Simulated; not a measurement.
# Timings for ZnNHO: r²SCAN and CCSD(T)

ZnNHO has 4 atoms, and is taken here as neutral and with spin multiplicity 3, which need not be its ground state. A run at the CCSD(T)/def2-TZVPP level (140 basis functions) finished in 63 s, on 2 threads of an Arm Neoverse V1. Every run below took under five minutes.

Neighbour distances: Zn–N 1.99 Å, N–O 1.26 Å, N–H 1.03 Å. Single point, run with an electronic-structure code. Settings: def2-TZVPP (140 functions); unrestricted. CCSD(T) (7 frozen orbitals) took 63 s on 2 threads of an Arm Neoverse V1. Result: energy −1908.84924 hartree, correlation energy −1.19216 hartree.

Another geometry was used too. Neighbour distances: Zn–N 2.08 Å, N–O 1.25 Å, N–H 1.06 Å. Single point, run with an electronic-structure code. Settings: def2-SVP (64 functions); unrestricted; no search from other starts. r²SCAN-D4 took 1.7 s on 2 threads of an Arm Neoverse V1. Result: energy −1909.40413 hartree.

The CCSD(T)/def2-TZVPP run was launched with `dft run input.yaml --threads 2 --pin off --max-ram 4350MiB --events-out events.jsonl --progress --plain --runs-dir runs`.

Times are wall-clock times, each measured once on a host shared with other jobs, which makes it rough. The program was a development build of December 2026, and later builds may differ in speed. Unless noted, its times include a search for a lower state from other starts. The results hold for the settings shown, and need not be converged.
